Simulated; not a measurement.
# Mo19S36: results and run times by method

The system is a supercell of composition Mo19S36 with a charge of +1 per cell. A run at the HSE06 level (55 atoms, 1×1×1 shifted k mesh) needed 69 s, on one NVIDIA H100 GPU and 2 threads of an AMD EPYC 7R13 (Zen 3), building on an earlier run. Every run below took under five minutes.

Cell: 55 atoms, edges of 9.367, 9.367 and 12.083 Å, angles of 90°, 90° and 120°, 16.69 Å³ per atom. Single points with forces, run with an electronic-structure code. Settings: a 1×1×1 shifted k mesh; spin-polarised; total moment held. Hardware for each run: one NVIDIA H100 GPU and 2 threads of an AMD EPYC 7R13 (Zen 3).

| Method | Basis | Gap (eV) | Largest force (eV/Å) | Net moment (μB) | Wall time | Notes |
| --- | --- | --- | --- | --- | --- | --- |
| PBE | PAW (an earlier set), 550 eV | 0.40 | 0.037 | 1.00 | 6.9 s |  |
| r²SCAN | PAW (an earlier set), 500 eV | 0.46 | 0.250 | 1.00 | 11 s |  |
| HSE06 | PAW (an earlier set), 420 eV | – | 0.596 | – | 69 s | started from an earlier run; also populations, field gradients and analysis of states |

No ratio to PBE is drawn for r²SCAN or HSE06, since the runs differ in settings. At one k point in this cell, the results of HSE06 may be off.

Each time is the wall time of a single run on a host shared with other jobs, which makes it rough. Other jobs may have used the GPU too. The times of the program are those of a development build of December 2026. With spin, its times can include a search for a lower state. Gaps lie between the cell's highest filled and lowest empty level on the k mesh. The 1×1×1 mesh is coarse, and a denser one would cost more. Results belong to these settings; their convergence is not shown here.
